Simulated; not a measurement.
What PBE and CCSD(T) cost for C5H15OSi

C5H15OSi has 22 atoms, and is taken here as neutral and with spin multiplicity 2. A run at the CCSD(T)/def2-TZVPP level (438 basis functions) finished in 2.4 min, on one NVIDIA H100 GPU and 4 threads of an AMD EPYC 7R13 (Zen 3). Every run below took under five minutes.

Neighbour distances: Si–C 1.87 to 1.88 Å, C–O 1.39 Å, C–H 1.09 to 1.26 Å. No bond of normal length joins C4H12Si and CH3O, which come within 1.26 Å. The geometry comes from a search for a transition state. Single points, computed with an electronic-structure code. Settings: unrestricted.

Method     Basis                       Energy (hartree)  Correlation energy (hartree)  Wall time  Hardware                                            Notes
LDA        def2-TZVPP (438 functions)  −560.72716        –                             3.8 s      1 × NVIDIA H100 + 4 threads, AMD EPYC 7R13 (Zen 3)
PBE-D4     def2-TZVPP (438 functions)  −563.84612        –                             4.6 s      1 × NVIDIA H100 + 4 threads, AMD EPYC 7R13 (Zen 3)
B97M-V     def2-TZVPP (438 functions)  −564.25944        –                             6.5 s      1 × NVIDIA H100 + 4 threads, AMD EPYC 7R13 (Zen 3)
r²SCAN-D4  def2-TZVPP (438 functions)  −564.16861        –                             4.4 s      1 × NVIDIA H100 + 4 threads, AMD EPYC 7R13 (Zen 3)
HF         STO-3G (54 functions)       −555.19928        –                             0.70 s     4 threads, AMD EPYC 7R13 (Zen 3)
B3LYP-D4   def2-TZVPP (438 functions)  −564.41447        –                             3.3 s      1 × NVIDIA H100 + 4 threads, AMD EPYC 7R13 (Zen 3)
PBE0-D4    def2-TZVPP (438 functions)  −563.90837        –                             4.9 s      1 × NVIDIA H100 + 4 threads, AMD EPYC 7R13 (Zen 3)
ωB97M-V    def2-TZVPP (438 functions)  −564.16588        –                             6.5 s      1 × NVIDIA H100 + 4 threads, AMD EPYC 7R13 (Zen 3)
PBE-QIDH   def2-TZVPP (438 functions)  −563.76658        –                             4.9 s      1 × NVIDIA H100 + 4 threads, AMD EPYC 7R13 (Zen 3)  11 frozen orbitals
MP2        def2-QZVPP (862 functions)  −563.28593        −1.33378                      11 s       1 × NVIDIA H100 + 4 threads, AMD EPYC 7R13 (Zen 3)  11 frozen orbitals
RPA@PBE    def2-TZVPP (438 functions)  −563.99456        −2.15309                      8.0 s      1 × NVIDIA H100 + 4 threads, AMD EPYC 7R13 (Zen 3)  11 frozen orbitals
CCSD(T)    def2-TZVPP (438 functions)  −563.32221        −1.39200                      2.4 min    1 × NVIDIA H100 + 4 threads, AMD EPYC 7R13 (Zen 3)  11 frozen orbitals

No ratio to PBE-D4/def2-TZVPP is drawn for the higher levels, because of different settings or searches for a lower state.

The CCSD(T)/def2-TZVPP run was launched with:
    dft run in.yaml --threads 4 --pin off --events-out ev --progress --plain --max-ram 46080MiB --backend cuda --devices 0, --max-vram 37GiB

Each time is the wall time of a single run on a shared host, where other jobs can slow it. Other jobs may have used the GPU too. The program was a development build of December 2026, and later builds may differ in speed. Unless noted, its times include a search for a lower state from other starts. Results belong to these settings; their convergence is not shown here.
